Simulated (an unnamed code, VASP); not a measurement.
# What PBE and HSE06 cost for InAl3N4

The system is a crystal of composition InAl3N4. A run at the HSE06 level (8 atoms, 6×6×2 k mesh) needed 54 s in the unnamed code, on 4 threads of an AMD EPYC 7B13 (Zen 3).

Cell: 8 atoms, space group P3m1, edges of 3.203, 3.203 and 10.466 Å, angles of 90°, 90° and 120°, 11.63 Å³ per atom. Single points with forces, stress and bands on a path, computed with the unnamed code. Settings: no spin polarisation. Each run used 4 threads of an AMD EPYC 7B13 (Zen 3).
- PBE (plane waves to 420 eV with PAW; 12×12×4 mesh): 6.0 s; gap 1.45 eV, pressure 4.4 GPa, largest force 0.160 eV/Å
- r²SCAN (plane waves to 500 eV with PAW; 12×12×4 mesh): 9.5 s; gap 1.84 eV, pressure 0.0 GPa, largest force 0.002 eV/Å
- HSE06 (plane waves to 420 eV with PAW; 6×6×2 mesh): 54 s; gap 2.60 eV, pressure −0.9 GPa, largest force 0.235 eV/Å
- PBE0 (plane waves to 420 eV with PAW; 6×6×2 mesh): 50 s; gap 3.31 eV, pressure −1.0 GPa, largest force 0.239 eV/Å

No ratio to PBE is drawn for r²SCAN, HSE06 or PBE0, since the runs differ in settings.

Starting cell: 8 atoms, space group P3m1, edges of 3.230, 3.230 and 10.546 Å, angles of 90°, 90° and 120°, 11.91 Å³ per atom. Relaxation of cell and atoms, run with VASP 6.6.1. Settings: plane waves to 660 eV with PAW (Al, In_d, N); a 12×12×2 k mesh; no spin polarisation. r²SCAN result: relaxed volume 11.63 Å³/atom, gap 1.83 eV.

r²SCAN includes a first relaxation with PBE.

The HSE06 run was launched with `dft run input.yaml --threads 4 --pin off --max-ram 6451MiB --backend cpu --events-out ev --progress --plain --runs-dir out`.

Each time is the wall time of a single run on a shared host, where other jobs can slow it. The times of the unnamed code are those of a development build of December 2026. Gaps are read on the k mesh, which can miss the band edges. The results hold for the settings shown, and need not be converged.
